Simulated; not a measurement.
# What r²SCAN and CCSD(T) cost for LiInH2OCl

LiInH2OCl has 6 atoms, and is taken here with a charge of +1 and with spin multiplicity 1. A run at the CCSD(T)/def2-TZVP level (144 basis functions) finished in 55 s, on 1 thread of an Arm Neoverse V1.

Neighbour distances include: In–O 2.22 Å, Li–Cl 2.38 Å, Li–O 1.75 Å, Cl–H 1.30 Å. Single points, run with an electronic-structure code. Settings: core potential. Hardware for each run: 1 thread of an Arm Neoverse V1.
- PBE0 (def2-TZVPD, 177 functions; also forces): 11 s; energy −733.98589 hartree, HOMO–LUMO gap 6.07 eV
- CCSD(T) (def2-TZVP, 144 functions; 10 frozen orbitals): 55 s; energy −732.94933 hartree, correlation energy −0.78504 hartree

No cost ratio is given, since the runs differ in settings.

Another geometry was used too. Neighbour distances include: In–O 2.25 Å, Li–Cl 2.34 Å, Li–O 1.68 Å, Cl–H 1.27 Å. Single point, computed with an electronic-structure code. Settings: def2-SVP (77 functions); no search from other starts; core potential. r²SCAN-D4 took 2.6 s on 1 thread of an Arm Neoverse V1. Result: energy −733.96552 hartree.

The CCSD(T)/def2-TZVP run was launched with `dft run input.yaml --threads 1 --pin off --max-ram 2610MiB --events-out events.jsonl --progress --plain --runs-dir runs`.

Times are wall-clock times, each measured once on a host shared with other jobs, which makes it rough. The program was a development build of December 2026, and later builds may differ in speed. Unless noted, its times include a search for a lower state from other starts. Results belong to these settings; their convergence is not shown here.
